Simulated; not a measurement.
BSi2NH5Cl at 2 levels of theory: results, times and hardware

BSi2NH5Cl (SMILES BN1[SiH2][SiH]1Cl) has 10 atoms, and is taken here as neutral and with spin multiplicity 3, which need not be its ground state. A run at the B3LYP-D4/def2-SVPD level (155 basis functions) took 11 s, on 4 threads of an Arm Neoverse V1.

Neighbour distances include: Si–Cl 2.05 Å, Si–Si 2.23 Å, Si–N 1.74 to 1.77 Å, B–N 1.41 Å. Single points, run with an electronic-structure code. Each run used 4 threads of an Arm Neoverse V1.

Method       Basis                        Energy (hartree)  Dipole (D)  Wall time  Notes
BLYP-D3(BJ)  def2-mTZVPP (149 functions)  −1121.72797       –           9.0 s      restricted open-shell
B3LYP-D4     def2-SVPD (155 functions)    −1121.39851       1.10        11 s       unrestricted; also forces

No cost ratio is given, since the runs differ in settings.

The B3LYP-D4/def2-SVPD run was launched with:
    dft run in.yaml --threads 4 --pin off --events-out ev --progress --plain --max-ram 10444MiB

Times are wall-clock times, each measured once on a shared host, where other jobs can slow it. The program was a development build of December 2026, and later builds may differ in speed. Unless noted, its times include a search for a lower state from other starts. The results hold for the settings shown, and need not be converged.
